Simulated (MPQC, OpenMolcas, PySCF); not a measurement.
How long does CCSD(T) take for LiNH2?

LiNH2 (SMILES [Li][NH2]) has 4 atoms, and is taken here as neutral and with spin multiplicity 1. A run at the CCSD(T)/pc-2 level (73 basis functions) needed 11 s in OpenMolcas, on 1 thread of an Arm Neoverse V2.

Neighbour distances: Li–N 1.69 Å, N–H 1.01 to 1.02 Å. Single points, computed with OpenMolcas 26.06.

Method   Basis                  Energy (hartree)  Correlation energy (hartree)  HOMO–LUMO gap (eV)  Dipole (D)  Wall time  Hardware                   Notes
PBE      STO-3G (12 functions)  −62.51795         –                             1.65                1.34        3.6 s      1 thread, Arm Neoverse V1
SVWN5    STO-3G (12 functions)  −62.00206         –                             1.83                1.15        3.3 s      1 thread, Arm Neoverse V1
r²SCAN   STO-3G (12 functions)  −62.57690         –                             2.36                1.62        4.5 s      1 thread, Arm Neoverse V1
HF       STO-3G (12 functions)  −62.20529         –                             8.91                2.42        1.7 s      1 thread, Arm Neoverse V1
B3LYP    STO-3G (12 functions)  −62.61817         –                             3.08                1.58        3.9 s      1 thread, Arm Neoverse V1
M06-2X   STO-3G (12 functions)  −62.60397         –                             5.16                1.80        4.2 s      1 thread, Arm Neoverse V1
PBE0     STO-3G (12 functions)  −62.53046         –                             3.52                1.64        3.6 s      1 thread, Arm Neoverse V1
B2PLYP   STO-3G (12 functions)  −62.50399         –                             –                   –           3.6 s      1 thread, Arm Neoverse V1  1 frozen orbital
MP2      STO-3G (12 functions)  −62.28064         −0.07535                      –                   –           1.7 s      1 thread, Arm Neoverse V1  1 frozen orbital
CISD     STO-3G (12 functions)  −62.29322         −0.08793                      –                   –           1.8 s      1 thread, Arm Neoverse V1  1 frozen orbital
CCSD(T)  STO-3G (12 functions)  −62.30058         −0.09529                      –                   –           2.2 s      1 thread, Arm Neoverse V1  1 frozen orbital
CCSD(T)  pc-2 (73 functions)    −63.34236         −0.26566                      –                   –           11 s       1 thread, Arm Neoverse V2  1 frozen orbital; Cholesky decomposition

On like hardware and at like settings, r²SCAN/STO-3G took about 1.3 times as long as PBE/STO-3G, PBE0/STO-3G about as long and B2PLYP/STO-3G about as long. No ratio to PBE/STO-3G is drawn for some of the others, because of different hardware or settings or a very short run. MP2/STO-3G gives 79 % of the correlation energy of CCSD(T)/STO-3G.

The geometry is the same as above. Single points, computed with MPQC 2.3.1. Each run used 1 thread of an Arm Neoverse V1.

Method  Basis                    Energy (hartree)  Correlation energy (hartree)  HOMO–LUMO gap (eV)  Notes
PBE     STO-3G* (12 functions)   −62.51795         –                             1.65
HF      def2-SVP (33 functions)  −63.00048         –                             8.01                started from an earlier run; also forces
PBE0    def2-SVP (33 functions)  −63.33222         –                             3.52                started from an earlier run; also forces
MP2     def2-SVP (33 functions)  −63.19380         −0.19332                      –                   1 frozen orbital; started from an earlier run; also forces

No ratio to PBE/STO-3G* is drawn for PBE0/def2-SVP or MP2/def2-SVP, since the runs differ in settings.

Another geometry was used too. Neighbour distances: Li–N 1.72 Å, N–H 1.01 Å. NMR calculations, run with PySCF 2.14.0 (with in-house routines). Settings: pcSseg-2 (85 functions); density fitting. Each one ran with 1 thread of an Arm Neoverse N1.

Method  Mean H shielding (ppm)  HOMO–LUMO gap (eV)
KT3     32.86                   1.73
B97-2   32.73                   3.47

The CCSD(T)/pc-2 run was launched with:
    pymolcas mol.inp > mol.log

Times are wall-clock times, each measured once on a host shared with other jobs, which makes it rough. Results belong to these settings; their convergence is not shown here.
